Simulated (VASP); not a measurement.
What PBE and r²SCAN cost for ThZr2

The system is a crystal of composition ThZr2. A run at the r²SCAN level (3 atoms, 10×10×10 k mesh) took 62 min in VASP, with 1 MPI rank on an AMD EPYC (Zen 5).

Cell: 3 atoms, space group I4/mmm, edges of 7.515, 7.515 and 3.310 Å, angles of 77.3°, 77.3° and 25.4°, 26.08 Å³ per atom. Single points with forces and stress, computed with VASP 6.6.1. Settings: a 10×10×10 k mesh; no spin polarisation.

Method  Basis                    Gap (eV)  Pressure (GPa)  Largest force (eV/Å)  Wall time  Hardware                      Notes
PBE     PAW (Th, Zr_sv), 500 eV  none      0.1             0.017                 8.5 min    1 MPI rank, Intel Xeon
PBEsol  PAW (Th, Zr_sv), 500 eV  none      −3.4            0.030                 8.6 min    1 MPI rank, Intel Xeon
r²SCAN  PAW (Th, Zr_sv), 800 eV  none      0.3             0.026                 62 min     1 MPI rank, AMD EPYC (Zen 5)  also fields on a grid

No ratio to PBE is drawn for r²SCAN, since the runs differ in hardware and settings. The time of r²SCAN includes a first step with PBE, which took 13 min.

Each step of the r²SCAN run was launched with:
    mpirun -np 1 vasp_std > vasp.out

Each time is the wall time of a single run on a host shared with other jobs, which makes it rough. The results hold for the settings shown, and need not be converged.
